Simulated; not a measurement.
# How long does PBE0 take for B6N?

B6N has 7 atoms, and is taken here as neutral and with spin multiplicity 2. A run at the PBE0-D4/def2-TZVP level (217 basis functions) took 6.5 s, on 4 threads of an Arm Neoverse V1, building on an earlier run.

Neighbour distances: B–N 1.35 Å, B–B 1.61 to 1.91 Å. Single points, computed with an electronic-structure code. Settings: def2-TZVP (217 functions); unrestricted; no search from other starts; started from an earlier run. Each one ran with 4 threads of an Arm Neoverse V1.

| Method | Energy (hartree) | Dipole (D) | Wall time | Notes |
| --- | --- | --- | --- | --- |
| PBE-D4 | −203.41821 | 0.68 | 3.9 s | also forces |
| r²SCAN-D4 | −203.58109 | – | 8.5 s |  |
| PBE0-D4 | −203.43283 | – | 6.5 s |  |
| ωB97M-V | −203.62242 | – | 18 s |  |
| ωB97X-V | −203.62649 | – | 16 s |  |

No ratio to PBE-D4 is drawn for the higher levels, since the runs differ in settings.

The PBE0-D4 run was launched with `dft run in.yaml --threads 4 --pin off --events-out ev --progress --plain --max-ram 4787MiB`.

Times are wall-clock times, each measured once on a shared host, where other jobs can slow it. The program was a development build of December 2026, and later builds may differ in speed. The results hold for the settings shown, and need not be converged.
